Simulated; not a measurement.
# What HF and r²SCAN cost for C4H6BFO3

C4H6BFO3 (SMILES FCO[BH-]1OC=CC=[O+]1) has 15 atoms, and is taken here as neutral and with spin multiplicity 1. A run at the r²SCAN-D4/def2-SVP level (156 basis functions) finished in 1.8 s, on 4 threads of an Arm Neoverse V2. Every run below took under ten seconds.

Neighbour distances include: C–F 1.39 Å, C–O 1.26 to 1.35 Å, B–O 1.45 to 1.55 Å, C–C 1.39 Å. Single points, run with an electronic-structure code. Hardware for each run: 4 threads of an Arm Neoverse V2.

| Method | Basis | Energy (hartree) | Wall time | Notes |
| --- | --- | --- | --- | --- |
| r²SCAN-D4 | def2-SVP (156 functions) | −505.83425 | 1.8 s | no search from other starts |
| HF | STO-3G (51 functions) | −497.12590 | 0.20 s |  |

No ratio is drawn from the two times, since the runs differ in settings.

The r²SCAN-D4/def2-SVP run was launched with `dft run input.yaml --threads 4 --pin off --max-ram 7830MiB --events-out events.jsonl --progress --plain --runs-dir runs`.

Times are wall-clock times, each measured once on a host shared with other jobs, which makes it rough. The program was a development build of December 2026, and later builds may differ in speed. Unless noted, its times include a search for a lower state from other starts. The results hold for the settings shown, and need not be converged.
